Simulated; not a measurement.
# Timings for TiZn2O4: PBE and r²SCAN

The system is a crystal of composition TiZn2O4. A run at the r²SCAN level (14 atoms, 5×5×5 k mesh) took 1.9 min, on 1 thread of an Arm Neoverse N1. Every run below took under five minutes.

Cell: 14 atoms, space group Imma, edges of 6.090 Å, angles of 121.3°, 120.7° and 88.3°, 11.23 Å³ per atom. Single points with forces, stress, populations and field gradients, run with an electronic-structure code. Settings: a 5×5×5 k mesh; no spin polarisation. Each one ran with 1 thread of an Arm Neoverse N1.

| Method | Basis | Gap (eV) | Pressure (GPa) | Largest force (eV/Å) | Wall time | Notes |
| --- | --- | --- | --- | --- | --- | --- |
| PBE | PAW, 420 eV | 1.53 | −1.0 | 0.053 | 58 s | also fields on a grid |
| r²SCAN | PAW, 500 eV | 1.88 | −6.9 | 0.133 | 1.9 min |  |

No ratio is drawn from the two times, since the runs differ in settings.

The r²SCAN run was launched with `dft run input.yaml --threads 1 --pin off --max-ram 2560MiB --backend cpu --events-out ev --progress --plain --runs-dir out`.

Times are wall-clock times, each measured once on a shared host, where other jobs can slow it. The times of the program are those of a development build of December 2026. Gaps are read on the k mesh, which can miss the band edges. Results belong to these settings; their convergence is not shown here.
